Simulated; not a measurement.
# SmRh2: results and run times by method

The system is a crystal of composition SmRh2. A run at the r²SCAN level (12 atoms, 2×4×4 k mesh) finished in 12 min, on 2 threads of an Intel Xeon Platinum 8375C (Ice Lake), building on an earlier run.

Starting cell: 6 atoms, space group Fd-3m, edges of 5.348 Å, angles of 60°, 18.03 Å³ per atom. Relaxation of cell and atoms, run with an electronic-structure code. Settings: plane waves to 690 eV with PAW (another set); an 8×8×8 k mesh; no spin polarisation. PBE took 2.0 min on 1 thread of an Intel Xeon Platinum 8259CL (Cascade Lake). Result: relaxed volume 18.32 Å³/atom, no gap.

Another cell: 12 atoms, space group Fd-3m, edges of 10.521, 5.261 and 5.261 Å, angles of 60°, 17.16 Å³ per atom. Single point with forces, stress, DOS, Bader charges, populations and fields on a grid, run with an electronic-structure code. Settings: plane waves to 500 eV with PAW; a 2×4×4 k mesh; spin-polarised; symmetry off; started from an earlier run. r²SCAN took 12 min on 2 threads of an Intel Xeon Platinum 8375C (Ice Lake). Result: no gap, pressure 8.6 GPa, net moment 0.06 μB.

The r²SCAN run was launched with `dft run input.yaml --threads 2 --pin off --max-ram 5120MiB --backend cpu --events-out ev --progress --plain --runs-dir out`.

Each time is the wall time of a single run on a host shared with other jobs, which makes it rough. The program was a development build of December 2026, and later builds may differ in speed. Some runs may not have reached the lowest state. The results hold for the settings shown, and need not be converged.
